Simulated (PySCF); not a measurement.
# What WP04 and PBE0 cost for C5H4N2S

C5H4N2S (SMILES Cc1cnsc1C#N) has 12 atoms, and is taken here as neutral and with spin multiplicity 1. A run at the PBE0/def2-SVP level (136 basis functions) needed 7.4 s in PySCF, on 1 thread of an Arm Neoverse V1.

Neighbour distances include: N–S 1.62 Å, C–S 1.74 Å, C–N 1.15 to 1.31 Å, C–C 1.38 to 1.49 Å. NMR calculation, run with PySCF 2.14.0 (with in-house routines). Settings: pcSseg-1 (163 functions); density fitting; continuum solvent, methanol. WP04 took 19 s on 1 thread of an Arm Neoverse V1. Result: mean C shielding 55.6 ppm, mean H shielding 27.76 ppm, HOMO–LUMO gap 4.78 eV.

The geometry is the same as above. Single point, run with PySCF 2.14.0 (with in-house routines). Settings: def2-SVP (136 functions); density fitting; continuum solvent, methanol. PBE0 took 7.4 s on 1 thread of an Arm Neoverse V1. Result: energy −699.77201 hartree, HOMO–LUMO gap 5.80 eV, dipole 4.05 D.

Times are wall-clock times, each measured once on a host shared with other jobs, which makes it rough. The results hold for the settings shown, and need not be converged.
